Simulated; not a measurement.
C2H3SSi at 6 levels of theory: results, times and hardware

C2H3SSi has 7 atoms, and is taken here with a charge of −1 and with spin multiplicity 1. A run at the CCSD(T)/def2-TZVPPD level (224 basis functions) finished in 1.7 min, on 2 threads of an Arm Neoverse V2. Every run below took under five minutes.

Neighbour distances: C–S 1.55 to 1.60 Å, Si–C 1.79 Å, Si–H 1.50 to 1.51 Å. Single points, run with an electronic-structure code. Settings: def2-TZVPPD (224 functions). Each run used 2 threads of an Arm Neoverse V2.

Method     Energy (hartree)  Correlation energy (hartree)  HOMO–LUMO gap (eV)  Wall time  Notes
PBE-D4     −765.17684        –                             –                   3.1 s
r²SCAN-D4  −765.48881        –                             –                   7.0 s
B3LYP-D4   −765.63007        –                             –                   4.7 s
PBE0-D4    −765.22134        –                             3.94                4.6 s
ωB97M-V    −765.48804        –                             –                   16 s
CCSD(T)    −764.48938        −0.73143                      –                   1.7 min    12 frozen orbitals

On like hardware and at like settings, r²SCAN-D4 took about 2.3 times as long as PBE-D4, ωB97M-V about 5.0 times and CCSD(T) about 33 times.

The CCSD(T) run was launched with:
    dft run in.yaml --threads 2 --pin off --events-out ev --progress --plain --max-ram 4352MiB

Each time is the wall time of a single run on a host shared with other jobs, which makes it rough. The program was a development build of December 2026, and later builds may differ in speed. Unless noted, its times include a search for a lower state from other starts. Results belong to these settings; their convergence is not shown here.
